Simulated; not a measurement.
Timings for GeSi2H3S: HF and r²SCAN

GeSi2H3S has 7 atoms, and is taken here with a charge of +1 and with spin multiplicity 1. A run at the r²SCAN-D4/def2-SVP level (101 basis functions) finished in 1.3 s, on 2 threads of an Intel Xeon 6975P-C (Granite Rapids). Every run below took under ten seconds.

Neighbour distances: Ge–S 2.06 Å, Si–S 2.54 Å, Si–Si 2.29 Å, Si–H 1.47 to 1.50 Å. Single points, computed with an electronic-structure code. Each run used 2 threads of an Intel Xeon 6975P-C (Granite Rapids).

Method     Basis                     Energy (hartree)  HOMO–LUMO gap (eV)  Wall time  Notes
r²SCAN-D4  def2-SVP (101 functions)  −3055.00192       1.37                1.3 s      no search from other starts
HF         STO-3G (48 functions)     −3017.64846       –                   0.32 s

No cost ratio is given, since the runs differ in settings.

The r²SCAN-D4/def2-SVP run was launched with:
    dft run input.yaml --threads 2 --pin off --max-ram 4350MiB --events-out events.jsonl --progress --plain --runs-dir runs

Times are wall-clock times, each measured once on a shared host, where other jobs can slow it. The times of the program are those of a development build of December 2026. Unless noted, its times include a search for a lower state from other starts. Results belong to these settings; their convergence is not shown here.
